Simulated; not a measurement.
# What PBE and CCSD(T) cost for C2HgN2

C2HgN2 has 5 atoms, and is taken here as neutral and with spin multiplicity 1. A run at the CCSD(T)/def2-TZVPP level (183 basis functions) needed 48 s, on 4 threads of an Intel Xeon Platinum 8259CL (Cascade Lake), building on an earlier run.

Neighbour distances: Hg–C 2.03 Å, C–N 1.16 Å. Single points, computed with an electronic-structure code. Settings: no search from other starts; core potential; started from an earlier run. Each one ran with 4 threads of an Intel Xeon Platinum 8259CL (Cascade Lake).

| Method | Basis | Energy (hartree) | Correlation energy (hartree) | HOMO–LUMO gap (eV) | Dipole (D) | Wall time | Notes |
| --- | --- | --- | --- | --- | --- | --- | --- |
| BLYP-D4 | def2-TZVP (167 functions) | −339.18956 | – | 5.54 | – | 1.4 s |  |
| PBE-D4 | def2-TZVP (167 functions) | −339.05740 | – | 5.60 | 0.01 | 1.4 s | also forces |
| r²SCAN-D4 | def2-TZVP (167 functions) | −339.19653 | – | 6.14 | – | 1.9 s |  |
| HF | def2-TZVP (167 functions) | −337.20452 | – | 13.23 | – | 0.85 s |  |
| B3LYP-D4 | def2-TZVP (167 functions) | −339.29422 | – | 7.20 | – | 1.6 s |  |
| PBE0-D4 | def2-TZVP (167 functions) | −339.01070 | – | 7.75 | – | 1.6 s |  |
| r²SCAN0-D4 | def2-TZVP (167 functions) | −339.10464 | – | 8.06 | – | 2.3 s |  |
| B2PLYP | def2-TZVP (167 functions) | −338.91156 | – | – | – | 2.8 s | 4 frozen orbitals |
| MP2 | def2-TZVP (167 functions) | −338.32432 | −1.11980 | – | – | 1.5 s | 4 frozen orbitals |
| RPA@PBE | def2-TZVP (167 functions) | −338.72173 | −1.57846 | – | – | 2.5 s | 4 frozen orbitals |
| CCSD(T) | def2-TZVPP (183 functions) | −338.53785 | −1.33288 | – | – | 48 s | 4 frozen orbitals |

No ratio to PBE-D4/def2-TZVP is drawn for the higher levels, since the runs differ in settings.

The CCSD(T)/def2-TZVPP run was launched with `dft run in.yaml --threads 4 --pin off --events-out ev --progress --plain --max-ram 3916MiB`.

Times are wall-clock times, each measured once on a shared host, where other jobs can slow it. The times of the program are those of a development build of December 2026. The results hold for the settings shown, and need not be converged.
